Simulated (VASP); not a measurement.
# Timings for Mg8HBr15: PBE and r²SCAN

The system is a supercell of composition Mg8HBr15. A run at the r²SCAN level (24 atoms, 3×3×2 k mesh) finished in 22 min in VASP, with 1 MPI rank on an Intel Xeon Platinum 8488C (Sapphire Rapids).

Cell: 24 atoms, edges of 7.620, 7.620 and 12.520 Å, angles of 90°, 90° and 120°, 26.23 Å³ per atom. Single points with forces and stress, run with VASP 6.6.1. Settings: plane waves to 520 eV with PAW (Br, H, Mg); a 3×3×2 k mesh; no spin polarisation.
- PBE: 13 min with 1 MPI rank on an AMD EPYC 7R43 (Zen 3); gap 4.52 eV, pressure 1.0 GPa, largest force 0.022 eV/Å
- r²SCAN (also field gradients): 22 min with 1 MPI rank on an Intel Xeon Platinum 8488C (Sapphire Rapids); gap 5.32 eV, pressure −0.1 GPa, largest force 0.116 eV/Å

No ratio is drawn from the two times, since the runs differ in hardware and settings. The gap is 0.80 eV wider with r²SCAN than with PBE. The time of r²SCAN includes a first step with PBE, which took 4.0 min.

Each step of the r²SCAN run was launched with `mpirun -np 1 vasp_std > vasp.out`.

Times are wall-clock times, each measured once on a host shared with other jobs, which makes it rough. Gaps lie between the cell's highest filled and lowest empty level on the k mesh. The results hold for the settings shown, and need not be converged.
